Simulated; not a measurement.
How long does CCSD(T) take for C5H6ClF3?

C5H6ClF3 (SMILES FC1CC(Cl)CC1(F)F) has 15 atoms, and is taken here as neutral and with spin multiplicity 1. A run at the CCSD(T)/def2-SVP level (160 basis functions) took 92 s, on 4 threads of an Arm Neoverse V1. Every run below took under five minutes.

Neighbour distances: C–Cl 1.80 Å, C–F 1.35 to 1.38 Å, C–C 1.52 to 1.55 Å, C–H 1.10 Å. Single points, run with an electronic-structure code. Each run used 4 threads of an Arm Neoverse V1.

Method   Basis                       Energy (hartree)  Correlation energy (hartree)  HOMO–LUMO gap (eV)  Dipole (D)  Wall time  Notes
PBE0     def2-SVPD (244 functions)   −952.74712        –                             8.77                1.67        11 s       also forces
MP2      def2-TZVPP (374 functions)  −952.62580        −1.75654                      –                   –           16 s       13 frozen orbitals
CCSD(T)  def2-SVP (160 functions)    −951.58243        −1.46039                      –                   –           92 s       13 frozen orbitals

No ratio to PBE0/def2-SVPD is drawn for MP2/def2-TZVPP or CCSD(T)/def2-SVP, since the runs differ in settings.

Another geometry was used too. Neighbour distances: C–Cl 1.78 Å, C–F 1.35 to 1.37 Å, C–C 1.52 to 1.55 Å, C–H 1.09 Å. Single point, run with an electronic-structure code. Settings: def2-SVP (160 functions); no search from other starts. r²SCAN-D4 took 3.0 s on 4 threads of an Arm Neoverse V1. Result: energy −953.09222 hartree.

The CCSD(T)/def2-SVP run was launched with:
    dft run input.yaml --threads 4 --pin off --max-ram 7830MiB --events-out events.jsonl --progress --plain --runs-dir runs

Times are wall-clock times, each measured once on a shared host, where other jobs can slow it. The program was a development build of December 2026, and later builds may differ in speed. Unless noted, its times include a search for a lower state from other starts. The results hold for the settings shown, and need not be converged.
